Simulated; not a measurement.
# KMgC2H9O10: results and run times by method

The system is a periodic cell of composition KMgC2H9O10. A run at the r²SCAN level (23 atoms, 5×4×4 k mesh) needed 2.0 min, on 1 thread of an Arm Neoverse V1.

Cell: 23 atoms, space group P-1, edges of 5.357, 6.735 and 7.129 Å, angles of 114.7°, 91.1° and 107.3°, 9.57 Å³ per atom. Single points with forces, stress, populations and field gradients, run with an electronic-structure code. Settings: a 5×4×4 k mesh; no spin polarisation. Hardware for each run: 1 thread of an Arm Neoverse V1.

| Method | Basis | Gap (eV) | Pressure (GPa) | Largest force (eV/Å) | Wall time |
| --- | --- | --- | --- | --- | --- |
| PBE | PAW, 420 eV | 5.04 | −0.4 | 0.270 | 61 s |
| r²SCAN | PAW, 500 eV | 5.58 | −4.2 | 0.836 | 2.0 min |

No cost ratio is given, since the runs differ in settings.

The r²SCAN run was launched with `dft run input.yaml --threads 1 --pin off --max-ram 2560MiB --backend cpu --events-out ev --progress --plain --runs-dir out`.

Each time is the wall time of a single run on a host shared with other jobs, which makes it rough. The program was a development build of December 2026, and later builds may differ in speed. Gaps are read on the k mesh, which can miss the band edges. The results hold for the settings shown, and need not be converged.
